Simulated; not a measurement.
# The cost of calculations on WCu2Se4

The system is a crystal of composition WCu2Se4. A relaxation of cell and atoms at the r²SCAN+rVV10 level (7 atoms, 8×8×8 k mesh) took 2.2 min, on 4 threads of an Arm Neoverse V2.

Starting cell: 7 atoms, space group R-3m, edges of 14.182 Å, angles of 13°, 18.03 Å³ per atom. Relaxation of cell and atoms, run with an electronic-structure code. Settings: plane waves to 500 eV with PAW; an 8×8×8 k mesh; no spin polarisation. r²SCAN+rVV10 took 2.2 min on 4 threads of an Arm Neoverse V2. Result: relaxed volume 19.40 Å³/atom, no gap.

Starting cell: 7 atoms, space group R-3m, edges of 12.998 Å, angles of 17.5°, 24.76 Å³ per atom. Relaxation of cell and atoms, computed with an electronic-structure code. Further output: fields on a grid. Settings: plane waves to 420 eV with PAW; a 6×6×6 k mesh; no spin polarisation. PBEsol took 98 s on 4 threads of an Arm Neoverse V2. Result: relaxed volume 18.03 Å³/atom, no gap.

The r²SCAN+rVV10 run was launched with `dft run input.yaml --threads 4 --pin off --max-ram 4608MiB --backend cpu --events-out ev --progress --plain --runs-dir out`.

Each time is the wall time of a single run on a host shared with other jobs, which makes it rough. The times of the program are those of a development build of December 2026. The results hold for the settings shown, and need not be converged.
